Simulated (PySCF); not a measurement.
# How long does B3LYP take for CH6BO2P?

CH6BO2P (SMILES COB(O)P) has 11 atoms, and is taken here as neutral and with spin multiplicity 1. An NMR calculation at the B3LYP/pcSseg-2 level (271 basis functions) finished in 28 s in PySCF, on 1 thread of an Arm Neoverse V1. Every run below took under a minute.

Neighbour distances include: B–P 1.94 Å, C–O 1.40 Å, B–O 1.36 Å, P–H 1.42 to 1.43 Å. NMR calculations, run with PySCF 2.14.0 (with in-house routines). Settings: pcSseg-2 (271 functions); density fitting. Each one ran with 1 thread of an Arm Neoverse V1.
- BLYP: 39 s; mean C shielding 117.4 ppm, mean H shielding 28.26 ppm, HOMO–LUMO gap 5.54 eV
- PBE: 42 s; mean C shielding 122.0 ppm, mean H shielding 28.05 ppm, HOMO–LUMO gap 5.62 eV
- B3LYP: 28 s; mean C shielding 122.9 ppm, mean H shielding 28.32 ppm, HOMO–LUMO gap 7.11 eV
- BHandHLYP: 27 s; mean C shielding 130.0 ppm, mean H shielding 28.43 ppm, HOMO–LUMO gap 9.24 eV
- PBE0: 28 s; mean C shielding 128.3 ppm, mean H shielding 28.18 ppm, HOMO–LUMO gap 7.61 eV

With matching settings and hardware, B3LYP took about 0.66 times as long as PBE. A ratio under one can come from fewer iterations or a quieter host. No ratio to PBE is drawn for BHandHLYP or PBE0, because of possibly different loads on the hosts.

Each time is the wall time of a single run on a shared host, where other jobs can slow it. The results hold for the settings shown, and need not be converged.
